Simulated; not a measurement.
C2H3B2F: results and run times by method

C2H3B2F has 8 atoms, and is taken here as neutral and with spin multiplicity 1. A run at the MP2/def2-TZVPP level (197 basis functions) needed 8.7 s, on 1 thread of an AMD EPYC 7R43 (Zen 3). Every run below took under a minute.

Neighbour distances: B–F 1.33 Å, B–C 1.40 to 1.71 Å, B–B 1.70 Å, C–H 1.08 to 1.10 Å. Single points, run with an electronic-structure code. Each run used 1 thread of an AMD EPYC 7R43 (Zen 3).

Method   Basis                       Energy (hartree)  Correlation energy (hartree)  HOMO–LUMO gap (eV)  Dipole (D)  Wall time  Notes
PBE0     def2-TZVPD (215 functions)  −227.38600        –                             6.17                1.36        14 s       also forces
MP2      def2-TZVPP (197 functions)  −227.12636        −0.75711                      –                   –           8.7 s      5 frozen orbitals
CCSD(T)  def2-SVP (85 functions)     −226.76719        −0.66058                      –                   –           10 s       5 frozen orbitals

No ratio to PBE0/def2-TZVPD is drawn for MP2/def2-TZVPP or CCSD(T)/def2-SVP, since the runs differ in settings.

Another geometry was used too. Neighbour distances: B–F 1.33 Å, B–C 1.41 to 1.68 Å, B–B 1.73 Å, C–H 1.07 to 1.08 Å. Single point, computed with an electronic-structure code. Settings: def2-SVP (85 functions); no search from other starts. r²SCAN-D4 took 3.3 s on 1 thread of an AMD EPYC 7R43 (Zen 3). Result: energy −227.26377 hartree, HOMO–LUMO gap 4.41 eV.

The MP2/def2-TZVPP run was launched with:
    dft run input.yaml --threads 1 --pin off --max-ram 2610MiB --events-out events.jsonl --progress --plain --runs-dir runs

Times are wall-clock times, each measured once on a host shared with other jobs, which makes it rough. The program was a development build of December 2026, and later builds may differ in speed. Unless noted, its times include a search for a lower state from other starts. The results hold for the settings shown, and need not be converged.
